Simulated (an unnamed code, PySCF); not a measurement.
# C4H5Br

C4H5Br (SMILES BrC=C1CC1) has 10 atoms, and is taken here as neutral and with spin multiplicity 1.

Neighbour distances: C–Br 1.91 Å, C–C 1.30 to 1.51 Å, C–H 1.08 Å. Single points, run with the unnamed code. Hardware for each run: 2 threads of an Intel Xeon at 2.7 GHz.
- r²SCAN-D4 (def2-SVP, 113 functions; no search from other starts): 2.8 s; energy −2728.99007 hartree
- HF (STO-3G, 43 functions): 0.41 s; energy −2697.10755 hartree

Neighbour distances: C–Br 1.91 Å, C–C 1.30 to 1.51 Å, C–H 1.08 Å. TDDFT calculation with polarisability, computed with PySCF 2.14.0 (with in-house routines). Settings: def2-SVPD (161 functions); density fitting; PBE0 (6 singlets and 2 triplets). Result: lowest singlet excitation 5.57 eV, HOMO–LUMO gap 6.91 eV.

The r²SCAN-D4/def2-SVP run was launched with `dft run input.yaml --threads 2 --pin off --max-ram 4350MiB --events-out events.jsonl --progress --plain --runs-dir runs`.

Each time is the wall time of a single run on a shared host, where other jobs can slow it. The times of the unnamed code are those of a development build of December 2026. Unless noted, its times include a search for a lower state from other starts. The results hold for the settings shown, and need not be converged.
